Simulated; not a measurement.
# In3P3H12: results and run times by method

In3P3H12 has 18 atoms, and is taken here as neutral and with spin multiplicity 3, which need not be its ground state. A run at the PBE0-D4/def2-SVP level (192 basis functions) finished in 19 s, on 4 threads of an Intel Xeon at 2.6 GHz. Every run below took under five minutes.

Neighbour distances: In–P 2.65 Å, In–H 1.73 to 1.74 Å, P–H 1.43 Å. Single points, run with an electronic-structure code. Settings: unrestricted; core potential. Hardware for each run: 4 threads of an Intel Xeon at 2.6 GHz.
- PBE-D4 (def2-SVP, 192 functions; no search from other starts; started from an earlier run): 11 s; energy −1600.69441 hartree
- PBE0-D4 (def2-SVP, 192 functions; no search from other starts): 19 s; energy −1600.78859 hartree
- ωB97 (def2-mTZVPP, 249 functions; also forces): 2.0 min; energy −1601.58662 hartree, dipole 2.16 D

No ratio to PBE-D4/def2-SVP is drawn for PBE0-D4/def2-SVP or ωB97/def2-mTZVPP, since the runs differ in settings.

The PBE0-D4/def2-SVP run was launched with `dft run in.yaml --threads 4 --pin off --events-out ev --progress --plain --max-ram 4787MiB`.

Each time is the wall time of a single run on a host shared with other jobs, which makes it rough. The program was a development build of December 2026, and later builds may differ in speed. Unless noted, its times include a search for a lower state from other starts. The results hold for the settings shown, and need not be converged.
